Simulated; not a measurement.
What LDA and CCSD(T) cost for CH5BInNS

CH5BInNS has 10 atoms, and is taken here as neutral and with spin multiplicity 1. A run at the CCSD(T)/def2-TZVPP level (255 basis functions) finished in 4.0 min, on 4 threads of an Arm Neoverse V1.

Neighbour distances include: In–B 2.33 Å, B–S 1.88 Å, C–N 1.19 Å, B–C 1.48 Å. Single points, computed with an electronic-structure code. Settings: core potential. Hardware for each run: 4 threads of an Arm Neoverse V1.

Method     Basis                       Energy (hartree)  Correlation energy (hartree)  HOMO–LUMO gap (eV)  Dipole (D)  Wall time  Notes
LDA        def2-TZVPP (255 functions)  −706.27406        –                             2.65                –           1.8 s
revPBE-D4  def2-TZVPP (255 functions)  −709.04123        –                             2.90                –           2.7 s
B97M-V     def2-TZVPP (255 functions)  −708.97606        –                             3.19                –           12 s
r²SCAN-D4  def2-TZVPP (255 functions)  −709.04282        –                             3.35                2.94        6.5 s      also forces
HSE06-D4   def2-TZVPP (255 functions)  −708.76913        –                             4.00                –           4.5 s
PBE0-D4    def2-TZVPP (255 functions)  −708.78513        –                             4.76                –           4.0 s
ωB97X-V    def2-TZVPP (255 functions)  −708.94320        –                             8.68                –           10 s
PBE-QIDH   def2-TZVPP (255 functions)  −708.46193        –                             –                   –           8.0 s      12 frozen orbitals
MP2        def2-QZVPP (473 functions)  −707.85477        −1.17652                      –                   –           27 s       12 frozen orbitals
RPA@PBE    def2-TZVPP (255 functions)  −708.08908        −1.49681                      –                   –           8.0 s      12 frozen orbitals
CCSD(T)    def2-TZVPP (255 functions)  −707.67797        −1.01746                      –                   –           4.0 min    12 frozen orbitals

On like hardware and at like settings, PBE-QIDH/def2-TZVPP took about 4.6 times as long as LDA/def2-TZVPP, RPA@PBE/def2-TZVPP about 4.6 times and CCSD(T)/def2-TZVPP about 140 times. No ratio to LDA/def2-TZVPP is drawn for r²SCAN-D4/def2-TZVPP or MP2/def2-QZVPP, since the runs differ in settings.

The CCSD(T)/def2-TZVPP run was launched with:
    dft run in.yaml --threads 4 --pin off --events-out ev --progress --plain --max-ram 10444MiB

Times are wall-clock times, each measured once on a host shared with other jobs, which makes it rough. The program was a development build of December 2026, and later builds may differ in speed. Unless noted, its times include a search for a lower state from other starts. The results hold for the settings shown, and need not be converged.
